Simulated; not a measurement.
# How long does CCSD(T) take for C2H7AlBF?

C2H7AlBF (SMILES B[CH2][Al]([CH3])[F]) has 12 atoms, and is taken here as neutral and with spin multiplicity 1. A run at the CCSD(T)/def2-SVP level (109 basis functions) needed 7.8 s, on 2 threads of an Intel Xeon Platinum 8259CL (Cascade Lake). Every run below took under ten seconds.

Neighbour distances include: Al–F 1.69 Å, Al–C 1.95 to 1.99 Å, B–C 1.52 Å, C–H 1.11 Å. Single points, run with an electronic-structure code. Each run used 2 threads of an Intel Xeon Platinum 8259CL (Cascade Lake).

| Method | Basis | Energy (hartree) | Correlation energy (hartree) | Wall time | Notes |
| --- | --- | --- | --- | --- | --- |
| MP2 | def2-TZVPP (264 functions) | −446.81436 | −0.78816 | 6.3 s | 9 frozen orbitals |
| CCSD(T) | def2-SVP (109 functions) | −446.39261 | −0.69346 | 7.8 s | 9 frozen orbitals |

No ratio is drawn from the two times, since the runs differ in settings.

Another geometry was used too. Neighbour distances include: Al–F 1.66 Å, Al–C 1.99 to 2.02 Å, B–C 1.53 Å, C–H 1.09 Å. Single point, computed with an electronic-structure code. Settings: def2-SVP (109 functions); no search from other starts. r²SCAN-D4 took 1.6 s on 2 threads of an Intel Xeon Platinum 8259CL (Cascade Lake). Result: energy −447.24877 hartree, HOMO–LUMO gap 4.63 eV.

The CCSD(T)/def2-SVP run was launched with `dft run input.yaml --threads 2 --pin off --max-ram 5220MiB --events-out events.jsonl --progress --plain --runs-dir runs`.

Times are wall-clock times, each measured once on a host shared with other jobs, which makes it rough. The program was a development build of December 2026, and later builds may differ in speed. Unless noted, its times include a search for a lower state from other starts. The results hold for the settings shown, and need not be converged.
